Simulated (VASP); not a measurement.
# How long does r²SCAN take for CmGe2?

The system is a crystal of composition CmGe2. A run at the r²SCAN level (6 atoms, 10×10×4 k mesh) needed 2.2 h in VASP, with 1 MPI rank on an Intel Xeon (Emerald Rapids).

Cell: 6 atoms, space group P6/mmm, edges of 4.400, 4.400 and 7.924 Å, angles of 90°, 90° and 120°, 22.15 Å³ per atom. Single points with forces, stress and populations, run with VASP 6.6.1. Settings: a 10×10×4 k mesh; spin-polarised.
- PBE (plane waves to 500 eV with PAW (Cm, Ge_d)): 31 min with 1 MPI rank on an AMD EPYC (Zen 5); no gap, pressure −0.4 GPa
- PBEsol (plane waves to 500 eV with PAW (Cm, Ge_d)): 24 min with 1 MPI rank on an Intel Xeon (Emerald Rapids); no gap, pressure −4.2 GPa
- r²SCAN (plane waves to 800 eV with PAW (Cm, Ge_d)): 2.2 h with 1 MPI rank on an Intel Xeon (Emerald Rapids); no gap, pressure −1.3 GPa

No ratio to PBE is drawn for r²SCAN, since the runs differ in hardware and settings. The time of r²SCAN includes a first step with PBE, which took 88 min.

Each step of the r²SCAN run was launched with `mpirun -np 1 vasp_std > vasp.out`.

Times are wall-clock times, each measured once on a shared host, where other jobs can slow it. Some runs may not have reached the lowest state. The results hold for the settings shown, and need not be converged.
